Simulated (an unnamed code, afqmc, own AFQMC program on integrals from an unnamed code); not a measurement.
# What PBE and CCSD(T) cost for MoH2SO2ClF

MoH2SO2ClF has 8 atoms, and is taken here as neutral and with spin multiplicity 1. A run at the CCSD(T)/def2-QZVPP level (452 basis functions) finished in 37 s in the unnamed code, on one NVIDIA H100 GPU and 1 thread of an AMD EPYC 7R13 (Zen 3).

Neighbour distances include: Mo–Cl 2.40 Å, Mo–S 2.08 Å, Mo–F 1.84 Å, Mo–O 1.85 Å. Single points, computed with the unnamed code. Settings: core potential. Hardware for each run: one NVIDIA H100 GPU and 1 thread of an AMD EPYC 7R13 (Zen 3).

| Method | Basis | Energy (hartree) | Correlation energy (hartree) | Wall time | Notes |
| --- | --- | --- | --- | --- | --- |
| PBE | def2-TZVP (219 functions) | −1177.88192 | – | 2.6 s | unrestricted |
| r²SCAN | def2-TZVP (219 functions) | −1178.32215 | – | 4.5 s | unrestricted |
| HF | def2-SVP (119 functions) | −1174.48706 | – | 7.0 s | unrestricted |
| B3LYP | def2-TZVP (219 functions) | −1178.48076 | – | 2.7 s | unrestricted |
| PBE0 | def2-TZVP (219 functions) | −1177.86402 | – | 5.0 s | unrestricted |
| ωB97M-V | def2-TZVP (219 functions) | −1178.20574 | – | 7.0 s | unrestricted |
| B2PLYP | def2-TZVP (219 functions) | −1177.85003 | – | 6.5 s | 17 frozen orbitals; unrestricted |
| CCSD(T) | def2-TZVPP (261 functions) | −1176.60341 | −1.47669 | 8.0 s | 17 frozen orbitals |
| CCSD(T) | def2-QZVPP (452 functions) | −1176.75184 | −1.58363 | 37 s | 17 frozen orbitals |

No ratio to PBE/def2-TZVP is drawn for the higher levels, because of different settings or searches for a lower state. ⟨S²⟩ of the unrestricted determinant reaches 0.61, against 0.00 for a pure spin state.

The geometry is the same as above. Single point, run with afqmc (an in-house AFQMC program). Settings: def2-SVP (119 functions); 40 correlated electrons; integrals made beforehand; AFQMC/CISD (phaseless, with the CISD trial state; statistical error 1.03 millihartree) on one NVIDIA H100 GPU and 2 threads of an AMD EPYC 7R13 (Zen 3). Result: energy −1175.62965 hartree.

The CCSD(T)/def2-QZVPP run was launched with `dft run in.yaml --threads 1 --pin off --events-out ev --progress --plain --max-ram 24576MiB --backend cuda --devices 0, --max-vram 18GiB`.

Each time is the wall time of a single run on a host shared with other jobs, which makes it rough. Other jobs may have used the GPU too. The times of the unnamed code are those of a development build of December 2026. Unless noted, its times include a search for a lower state from other starts. Results belong to these settings; their convergence is not shown here.
